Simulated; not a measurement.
# The cost of calculations on CH8NOSi

CH8NOSi has 12 atoms, and is taken here as neutral and with spin multiplicity 2. A run at the CCSD(T)/def2-TZVPP level (247 basis functions) needed 3.5 min, on 8 threads of an AMD EPYC 7B13 (Zen 3). Every run below took under five minutes.

Neighbour distances include: Si–N 1.71 Å, C–O 1.36 Å, Si–H 1.49 to 1.50 Å, N–H 1.01 Å. No bond of normal length joins SiNH5 and CH3O, which come within 2.16 Å. Single points, run with an electronic-structure code. Settings: unrestricted. Hardware for each run: 8 threads of an AMD EPYC 7B13 (Zen 3).

| Method | Basis | Energy (hartree) | Correlation energy (hartree) | Wall time | Notes |
| --- | --- | --- | --- | --- | --- |
| LDA | def2-TZVPP (247 functions) | −459.81737 | – | 2.3 s |  |
| PBE-D4 | def2-TZVPP (247 functions) | −462.04626 | – | 3.3 s |  |
| B97M-V | def2-TZVPP (247 functions) | −462.29769 | – | 13 s |  |
| r²SCAN-D4 | def2-TZVPP (247 functions) | −462.28435 | – | 7.5 s |  |
| HF | STO-3G (32 functions) | −455.20049 | – | 0.30 s |  |
| B3LYP-D4 | def2-TZVPP (247 functions) | −462.44968 | – | 6.0 s |  |
| PBE0-D4 | def2-TZVPP (247 functions) | −462.08820 | – | 6.5 s |  |
| ωB97M-V | def2-TZVPP (247 functions) | −462.29792 | – | 15 s |  |
| PBE-QIDH | def2-TZVPP (247 functions) | −461.97230 | – | 6.5 s | 8 frozen orbitals |
| MP2 | def2-QZVPP (481 functions) | −461.61771 | −0.77788 | 30 s | 8 frozen orbitals |
| RPA@PBE | def2-TZVPP (247 functions) | −462.02953 | −1.28078 | 7.5 s | 8 frozen orbitals |
| CCSD(T) | def2-TZVPP (247 functions) | −461.62992 | −0.80784 | 3.5 min | 8 frozen orbitals |

No ratio to PBE-D4/def2-TZVPP is drawn for the higher levels, because of different settings or searches for a lower state.

The CCSD(T)/def2-TZVPP run was launched with `dft run in.yaml --threads 8 --pin off --events-out ev --progress --plain --max-ram 19148MiB`.

Times are wall-clock times, each measured once on a shared host, where other jobs can slow it. The times of the program are those of a development build of December 2026. Unless noted, its times include a search for a lower state from other starts. The results hold for the settings shown, and need not be converged.
